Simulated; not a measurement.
# ZnSiNH3O: results and run times by method

ZnSiNH3O has 7 atoms, and is taken here as neutral and with spin multiplicity 1. A run at the CCSD(T)/def2-TZVPP level (210 basis functions) took 30 s, on 4 threads of an Intel Xeon Platinum 8559C (Emerald Rapids).

Neighbour distances: Si–O 1.52 Å, Si–N 1.67 Å, Si–H 1.48 Å, N–H 1.01 Å. No bond of normal length joins SiNH3O and Zn, which come within 2.55 Å. Single points, run with an electronic-structure code. Hardware for each run: 4 threads of an Intel Xeon Platinum 8559C (Emerald Rapids).

| Method | Basis | Energy (hartree) | Correlation energy (hartree) | HOMO–LUMO gap (eV) | Dipole (D) | Wall time | Notes |
| --- | --- | --- | --- | --- | --- | --- | --- |
| BLYP-D4 | def2-TZVPP (210 functions) | −2200.87269 | – | 2.78 | – | 1.0 s |  |
| revPBE-D4 | def2-TZVPP (210 functions) | −2200.58478 | – | 2.73 | – | 2.2 s |  |
| B97M-V | def2-TZVPP (210 functions) | −2200.32481 | – | 2.93 | – | 2.8 s |  |
| r²SCAN-D4 | def2-TZVPP (210 functions) | −2200.67610 | – | 3.12 | 5.71 | 1.9 s | also forces |
| BHLYP-D4 | def2-TZVPP (210 functions) | −2200.68506 | – | 5.80 | – | 1.6 s |  |
| HSE06-D4 | def2-TZVPP (210 functions) | −2200.25686 | – | 3.49 | – | 1.6 s |  |
| PBE0-D4 | def2-TZVPP (210 functions) | −2200.27125 | – | 4.27 | – | 1.4 s |  |
| B2PLYP | def2-TZVPP (210 functions) | −2200.30146 | – | – | – | 2.6 s | 16 frozen orbitals |
| MP2 | def2-QZVPP (374 functions) | −2199.10787 | −1.14079 | – | – | 8.5 s | 16 frozen orbitals |
| RPA@PBE | def2-TZVPP (210 functions) | −2199.35647 | −1.52312 | – | – | 2.2 s | 16 frozen orbitals |
| CCSD(T) | def2-TZVPP (210 functions) | −2198.98163 | −1.07081 | – | – | 30 s | 16 frozen orbitals |

On like hardware and at like settings, B2PLYP/def2-TZVPP took about 2.6 times as long as BLYP-D4/def2-TZVPP, RPA@PBE/def2-TZVPP about 2.2 times and CCSD(T)/def2-TZVPP about 30 times. No ratio to BLYP-D4/def2-TZVPP is drawn for r²SCAN-D4/def2-TZVPP or MP2/def2-QZVPP, since the runs differ in settings.

Each time is the wall time of a single run on a shared host, where other jobs can slow it. The program was a development build of December 2026, and later builds may differ in speed. Unless noted, its times include a search for a lower state from other starts. The results hold for the settings shown, and need not be converged.
